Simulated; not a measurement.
# The cost of calculations on CHBClSi

CHBClSi has 5 atoms, and is taken here with a charge of −1 and with spin multiplicity 1. A run at the r²SCAN-D4/def2-SVPD level (99 basis functions) took 10 s, on 1 thread of an Intel Xeon at 2.5 GHz (Skylake/Cascade Lake). Every run below took under a minute.

Neighbour distances: B–Si 1.88 Å, B–C 1.33 Å, C–H 1.07 Å. No bond of normal length joins CHBSi and Cl, which come within 7.67 Å. Single points, run with an electronic-structure code. Hardware for each run: 1 thread of an Intel Xeon at 2.5 GHz (Skylake/Cascade Lake).

| Method | Basis | Energy (hartree) | Wall time | Notes |
| --- | --- | --- | --- | --- |
| r²SCAN-D4 | def2-SVPD (99 functions) | −812.78301 | 10 s | no search from other starts |
| HF | STO-3G (29 functions) | −802.19562 | 1.2 s |  |

No ratio is drawn from the two times, since the runs differ in settings.

The r²SCAN-D4/def2-SVPD run was launched with `dft run input.yaml --threads 1 --pin off --max-ram 2610MiB --events-out events.jsonl --progress --plain --runs-dir runs`.

Times are wall-clock times, each measured once on a host shared with other jobs, which makes it rough. The times of the program are those of a development build of December 2026. Unless noted, its times include a search for a lower state from other starts. Results belong to these settings; their convergence is not shown here.
